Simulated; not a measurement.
# Timings for Nb2S2: PBE, CCSD(T) and more

Nb2S2 has 4 atoms, and is taken here with a charge of +1 and with spin multiplicity 2. A run at the CCSD(T)/def2-SVP level (98 basis functions) took 21 s, on 4 threads of an Intel Xeon 6975P-C (Granite Rapids), building on an earlier run. Every run below took under a minute.

Neighbour distances: Nb–Nb 2.29 Å, Nb–S 2.35 Å. Single points, computed with an electronic-structure code. Settings: unrestricted; no search from other starts; core potential; started from an earlier run. Hardware for each run: 4 threads of an Intel Xeon 6975P-C (Granite Rapids).

| Method | Basis | Energy (hartree) | Correlation energy (hartree) | Wall time | Notes |
| --- | --- | --- | --- | --- | --- |
| PBE-D4 | def2-TZVP (154 functions) | −909.93924 | – | 2.7 s |  |
| B97M-V | def2-TZVP (154 functions) | −910.00915 | – | 8.5 s |  |
| r²SCAN-D4 | def2-TZVP (154 functions) | −910.21475 | – | 11 s | also forces |
| HF | def2-TZVP (154 functions) | −907.64685 | – | 6.0 s |  |
| B3LYP-D4 | def2-TZVP (154 functions) | −910.26992 | – | 6.5 s |  |
| BHLYP-D4 | def2-TZVP (154 functions) | −909.95452 | – | 11 s |  |
| PBE0-D4 | def2-TZVP (154 functions) | −909.90165 | – | 7.5 s |  |
| MP2 | def2-TZVP (154 functions) | −908.68944 | −1.04258 | 2.8 s | 10 frozen orbitals |
| RPA@PBE | def2-TZVP (154 functions) | −909.15627 | −1.62633 | 3.5 s | 10 frozen orbitals |
| CCSD(T) | def2-SVP (98 functions) | −908.23957 | −0.90487 | 21 s | 10 frozen orbitals |

No ratio to PBE-D4/def2-TZVP is drawn for the higher levels, because of different settings or a start from an earlier run. ⟨S²⟩ of the unrestricted determinant reaches 1.99, against 0.75 for a pure spin state. The T1 diagnostic reaches 0.090, so coupled cluster is less dependable here than usual.

The CCSD(T)/def2-SVP run was launched with `dft run in.yaml --threads 4 --pin off --events-out ev --progress --plain --max-ram 3916MiB`.

Times are wall-clock times, each measured once on a shared host, where other jobs can slow it. The times of the program are those of a development build of December 2026. Results belong to these settings; their convergence is not shown here.
